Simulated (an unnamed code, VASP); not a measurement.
# What PBE and G₀W₀@PBE cost for BaS

The system is a crystal of composition BaS. A run at the G₀W₀@PBE level (2 atoms, 4×4×4 k mesh) finished in 81 s in the unnamed code, on 2 threads of an Arm Neoverse V2.

Cell: 2 atoms, space group Pm-3m, edges of 3.834 Å, angles of 90°, 28.17 Å³ per atom. Single points, computed with the unnamed code. Settings: no spin polarisation.

| Method | Basis | k mesh | Gap (eV) | Pressure (GPa) | Correlation energy (eV/atom) | Wall time | Hardware | Notes |
| --- | --- | --- | --- | --- | --- | --- | --- | --- |
| PBE | PAW, 420 eV | 6×6×6 | 1.56 | 0.3 | – | 2.2 s | 2 threads, Arm Neoverse N1 | also forces, stress, bands on a path and fields on a grid |
| r²SCAN | PAW, 500 eV | 4×4×4 | 1.92 | 0.1 | – | 0.91 s | 4 threads, Arm Neoverse V1 | also forces, stress and fields on a grid |
| HSE06 | PAW, 420 eV | 4×4×4 | 2.45 | −0.4 | – | 38 s | 2 threads, Arm Neoverse N1 | also forces, stress, bands on a path and fields on a grid |
| PBE0 | PAW, 420 eV | 4×4×4 | 3.15 | −0.4 | – | 36 s | 2 threads, Arm Neoverse N1 | also forces, stress, bands on a path and fields on a grid |
| RPA@PBE | norm-conserving potentials, 770 eV | 4×4×4 | – | – | −12.627 | 47 s | 1 × NVIDIA H100 + 2 threads, AMD EPYC 7R13 (Zen 3) | response to 184 eV, extrapolated |
| G₀W₀@HSE06 | PAW, 420 eV | 4×4×4 | 3.04 | – | – | 66 s | 2 threads, Arm Neoverse V2 | 211 empty bands; screening to 140 eV; contour deformation |
| G₀W₀@LDA | PAW, 420 eV | 4×4×4 | 2.55 | – | – | 20 s | 2 threads, Arm Neoverse V2 | 211 empty bands; screening to 140 eV; contour deformation |
| G₀W₀@PBE | PAW, 420 eV | 4×4×4 | 2.66 | – | – | 81 s | 2 threads, Arm Neoverse V2 | 389 empty bands; screening to 210 eV; contour deformation |

No ratio to PBE is drawn for the higher levels, since the runs differ in hardware or settings. The 3.04 eV of G₀W₀@HSE06 is a quasiparticle gap; its starting point has 2.45 eV.

The cell is the same as above. Single points, computed with VASP 6.6.1. Settings: a 4×4×4 k mesh; no spin polarisation.

| Method | Basis | Gap (eV) | Pressure (GPa) | Notes |
| --- | --- | --- | --- | --- |
| PBE | PAW (Ba_sv, S), 520 eV | 1.42 | 1.3 |  |
| r²SCAN | PAW (Ba_sv, S), 520 eV | 1.80 | 1.0 |  |
| HSE06 | PAW (Ba_sv, S), 520 eV | 2.34 | 0.5 |  |
| G₀W₀@PBE | PAW (Ba_sv_GW, S_GW), 500 eV | 2.47 | – | 99 bands; screening to 80 eV; PRECFOCK = Fast |

From PBE to HSE06 the gap goes from 1.42 to 2.34 eV. The 2.47 eV of G₀W₀@PBE is a quasiparticle gap; its starting point has 1.55 eV.

The starting cell is the same as above. Relaxation of cell and atoms, computed with VASP 6.6.1. Settings: plane waves to 600 eV with PAW (Ba_sv, S); a 4×4×4 k mesh; no spin polarisation. HSE06 result: relaxed volume 28.45 Å³/atom, gap 2.35 eV.

Starting cell: 2 atoms, space group Pm-3m, edges of 3.841 Å, angles of 90°, 28.34 Å³ per atom. Relaxations of cell and atoms, run with VASP 6.6.1. Settings: plane waves to 600 eV with PAW (Ba_sv, S); a 6×6×6 k mesh; no spin polarisation.

| Method | Relaxed volume (Å³/atom) | Gap (eV) |
| --- | --- | --- |
| PBEsol | 27.41 | 1.27 |
| r²SCAN | 28.71 | 1.84 |

The cell relaxes to 28.71 Å³ per atom with r²SCAN, against 27.41 with PBEsol.

The G₀W₀@PBE (unnamed code) run was launched with `dft run input.yaml --threads 2 --pin off --max-ram 3686MiB --backend cpu --events-out ev --progress --plain --runs-dir out`.

Each time is the wall time of a single run on a shared host, where other jobs can slow it. Other jobs may have used the GPU too. The unnamed code was a development build of December 2026, and later builds may differ in speed. Gaps are read on the k mesh, which can miss the band edges. The results hold for the settings shown, and need not be converged.
